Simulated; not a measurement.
The cost of calculations on C4H6N2OSe

C4H6N2OSe (SMILES CCOc1nc[se]n1) has 14 atoms, and is taken here as neutral and with spin multiplicity 1. A run at the CCSD(T)/def2-SVP level (160 basis functions) needed 69 s, on 4 threads of an Arm Neoverse V2. Every run below took under five minutes.

Neighbour distances include: N–Se 1.81 Å, C–Se 1.88 Å, C–O 1.33 to 1.43 Å, C–N 1.29 to 1.38 Å. Single points, run with an electronic-structure code. Each run used 4 threads of an Arm Neoverse V2.

Method   Basis                       Energy (hartree)  Correlation energy (hartree)  Wall time  Notes
MP2      def2-TZVPP (349 functions)  −2740.22864       −1.55646                      12 s       16 frozen orbitals
CCSD(T)  def2-SVP (160 functions)    −2739.34213       −1.36565                      69 s       16 frozen orbitals

No cost ratio is given, since the runs differ in settings.

Another geometry was used too. Neighbour distances include: N–Se 1.78 Å, C–Se 1.87 Å, C–O 1.32 to 1.43 Å, C–N 1.28 to 1.36 Å. Single point, computed with an electronic-structure code. Settings: def2-SVP (160 functions); no search from other starts. r²SCAN-D4 took 2.3 s on 4 threads of an Arm Neoverse V2. Result: energy −2741.56187 hartree.

The CCSD(T)/def2-SVP run was launched with:
    dft run input.yaml --threads 4 --pin off --max-ram 7830MiB --events-out events.jsonl --progress --plain --runs-dir runs

Times are wall-clock times, each measured once on a shared host, where other jobs can slow it. The program was a development build of December 2026, and later builds may differ in speed. Unless noted, its times include a search for a lower state from other starts. Results belong to these settings; their convergence is not shown here.
